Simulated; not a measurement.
# The cost of calculations on Ag

The system is a periodic cell of composition Ag. A run at the r²SCAN level (36 atoms, 2×2×2 k mesh) took 20 s, on one NVIDIA H100 GPU and 2 threads of an AMD EPYC 7R13 (Zen 3). Every run below took under a minute.

Cell: 36 atoms, space group Fm-3m, edges of 8.801, 8.801 and 11.734 Å, angles of 60°, 17.85 Å³ per atom. Single points with forces and stress, computed with an electronic-structure code. Settings: a 2×2×2 k mesh; no spin polarisation. Hardware for each run: one NVIDIA H100 GPU and 2 threads of an AMD EPYC 7R13 (Zen 3).

| Method | Basis | Gap (eV) | Pressure (GPa) | Wall time |
| --- | --- | --- | --- | --- |
| PBE | PAW (an earlier set), 420 eV | none | 0.5 | 6.1 s |
| PBEsol | PAW (an earlier set), 420 eV | none | −6.2 | 7.2 s |
| r²SCAN | PAW (an earlier set), 500 eV | none | −2.6 | 20 s |

No ratio to PBE is drawn for r²SCAN, since the runs differ in settings.

Times are wall-clock times, each measured once on a shared host, where other jobs can slow it. Other jobs may have used the GPU too. The times of the program are those of a development build of December 2026. The results hold for the settings shown, and need not be converged.
